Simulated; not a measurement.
# How long does CCSD(T) take for C3HClO2S?

C3HClO2S (SMILES O=c1occ(Cl)s1) has 8 atoms, and is taken here as neutral and with spin multiplicity 1. A run at the CCSD(T)/def2-SVP level (111 basis functions) took 15 s, on 2 threads of an Arm Neoverse V1. Every run below took under a minute.

Neighbour distances include: C–Cl 1.72 Å, C–S 1.77 to 1.81 Å, C–O 1.19 to 1.37 Å, C–C 1.34 Å. Single points, run with an electronic-structure code. Hardware for each run: 2 threads of an Arm Neoverse V1.

| Method | Basis | Energy (hartree) | Correlation energy (hartree) | Wall time | Notes |
| --- | --- | --- | --- | --- | --- |
| MP2 | def2-TZVPP (253 functions) | −1122.31986 | −1.27700 | 9.3 s | 15 frozen orbitals |
| CCSD(T) | def2-SVP (111 functions) | −1121.50192 | −1.07575 | 15 s | 15 frozen orbitals |

No ratio is drawn from the two times, since the runs differ in settings.

Another geometry was used too. Neighbour distances include: C–Cl 1.70 Å, C–S 1.76 to 1.80 Å, C–O 1.19 to 1.36 Å, C–C 1.34 Å. Single point, computed with an electronic-structure code. Settings: def2-SVP (111 functions); no search from other starts. r²SCAN-D4 took 2.3 s on 2 threads of an Arm Neoverse V1. Result: energy −1123.08693 hartree.

The CCSD(T)/def2-SVP run was launched with `dft run input.yaml --threads 2 --pin off --max-ram 4350MiB --events-out events.jsonl --progress --plain --runs-dir runs`.

Times are wall-clock times, each measured once on a shared host, where other jobs can slow it. The program was a development build of December 2026, and later builds may differ in speed. Unless noted, its times include a search for a lower state from other starts. The results hold for the settings shown, and need not be converged.
